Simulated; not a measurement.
# Timings for SnPHO: r²SCAN and PBE0

SnPHO (SMILES [O]1[PH]#[Sn]1) has 4 atoms, and is taken here as neutral and with spin multiplicity 3, which need not be its ground state. A run at the PBE0/def2-TZVPD level (148 basis functions) finished in 29 s, on 1 thread of an AMD EPYC (Zen 3).

Neighbour distances: Sn–P 2.55 Å, Sn–O 2.06 Å, P–O 1.72 Å, P–H 1.45 Å. Single point, run with an electronic-structure code. Settings: def2-TZVPD (148 functions); unrestricted; core potential. PBE0 took 29 s on 1 thread of an AMD EPYC (Zen 3). Result: energy −631.28197 hartree.

Another geometry was used too. Neighbour distances: Sn–P 2.44 Å, Sn–O 2.09 Å, P–O 1.67 Å, P–H 1.43 Å. Single point, computed with an electronic-structure code. Settings: def2-SVP (63 functions); unrestricted; no search from other starts; core potential. r²SCAN-D4 took 6.6 s on 1 thread of an AMD EPYC (Zen 3). Result: energy −631.27311 hartree.

The PBE0/def2-TZVPD run was launched with `dft run input.yaml --threads 1 --pin off --max-ram 2610MiB --events-out events.jsonl --progress --plain --runs-dir runs`.

Each time is the wall time of a single run on a shared host, where other jobs can slow it. The times of the program are those of a development build of December 2026. Unless noted, its times include a search for a lower state from other starts. Results belong to these settings; their convergence is not shown here.
